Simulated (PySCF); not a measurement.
What ωB97X and PBE0 cost for C7H15O2

C7H15O2 (SMILES CCCC([O-])(O)CCC) has 24 atoms, and is taken here with a charge of −1 and with spin multiplicity 1. An NMR calculation at the PBE0/pcSseg-1 level (228 basis functions) needed 42 s in PySCF, on 1 thread of an Arm Neoverse V1.

Neighbour distances: C–O 1.31 to 1.50 Å, C–C 1.52 to 1.56 Å, O–H 0.96 Å, C–H 1.10 to 1.11 Å. NMR calculation, run with PySCF 2.14.0 (with in-house routines). Settings: pcSseg-1 (228 functions); density fitting. PBE0 took 42 s on 1 thread of an Arm Neoverse V1. Result: mean C shielding 143.3 ppm, mean H shielding 30.28 ppm, HOMO–LUMO gap 5.44 eV.

The geometry is the same as above. Single point, run with PySCF 2.14.0 (with in-house routines). Settings: ma-def2-SVP (237 functions); density fitting; continuum solvent, dichloromethane. ωB97X-D3(BJ) took 24 s on 1 thread of an Arm Neoverse V1. Result: energy −426.24156 hartree, HOMO–LUMO gap 9.45 eV.

Each time is the wall time of a single run on a host shared with other jobs, which makes it rough. Results belong to these settings; their convergence is not shown here.
